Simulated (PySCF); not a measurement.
Timings for C5H11P: ωB97X-D and PBE0

C5H11P (SMILES CCC1CP1C) has 17 atoms, and is taken here as neutral and with spin multiplicity 1. An NMR calculation at the PBE0/pcSseg-1 level (164 basis functions) took 24 s in PySCF, on 1 thread of an Arm Neoverse V1.

Neighbour distances: C–P 1.82 to 1.87 Å, C–C 1.48 to 1.57 Å, C–H 1.02 to 1.15 Å. TDDFT calculation with polarisability and fields on a grid, computed with PySCF 2.14.0 (with in-house routines). Settings: def2-SVPD (212 functions); density fitting. ωB97X-D (5 singlets and 2 triplets) took 36 s on 1 thread of an Arm Neoverse V1. Result: lowest singlet excitation 6.27 eV, HOMO–LUMO gap 10.78 eV.

The geometry is the same as above. NMR calculation with field gradients and fields on a grid, computed with PySCF 2.14.0 (with in-house routines). Settings: pcSseg-1 (164 functions); density fitting. PBE0 took 24 s on 1 thread of an Arm Neoverse V1. Result: mean C shielding 160.0 ppm, mean H shielding 30.49 ppm, HOMO–LUMO gap 7.47 eV.

Times are wall-clock times, each measured once on a host shared with other jobs, which makes it rough. The results hold for the settings shown, and need not be converged.
